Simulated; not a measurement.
# C3H7GeN: results and run times by method

C3H7GeN (SMILES NCC#[C][GeH3]) has 12 atoms, and is taken here as neutral and with spin multiplicity 1. A run at the CCSD(T)/def2-SVP level (123 basis functions) finished in 42 s, on 2 threads of an Arm Neoverse N1.

Neighbour distances include: Ge–C 1.90 Å, C–N 1.46 Å, C–C 1.22 to 1.47 Å, Ge–H 1.54 Å. Single points, computed with an electronic-structure code. Each one ran with 2 threads of an Arm Neoverse N1.
- MP2 (def2-TZVPP, 270 functions; 13 frozen orbitals): 16 s; energy −2248.43915 hartree, correlation energy −0.94719 hartree
- CCSD(T) (def2-SVP, 123 functions; 13 frozen orbitals): 42 s; energy −2247.89516 hartree, correlation energy −0.86312 hartree

No ratio is drawn from the two times, since the runs differ in settings.

Another geometry was used too. Neighbour distances include: Ge–C 1.89 Å, C–N 1.46 Å, C–C 1.21 to 1.45 Å, Ge–H 1.49 Å. Single point, run with an electronic-structure code. Settings: def2-SVP (123 functions); no search from other starts. r²SCAN-D4 took 3.9 s on 2 threads of an Arm Neoverse N1. Result: energy −2249.70015 hartree, HOMO–LUMO gap 5.37 eV.

The CCSD(T)/def2-SVP run was launched with `dft run input.yaml --threads 2 --pin off --max-ram 5220MiB --events-out events.jsonl --progress --plain --runs-dir runs`.

Times are wall-clock times, each measured once on a host shared with other jobs, which makes it rough. The program was a development build of December 2026, and later builds may differ in speed. Unless noted, its times include a search for a lower state from other starts. Results belong to these settings; their convergence is not shown here.
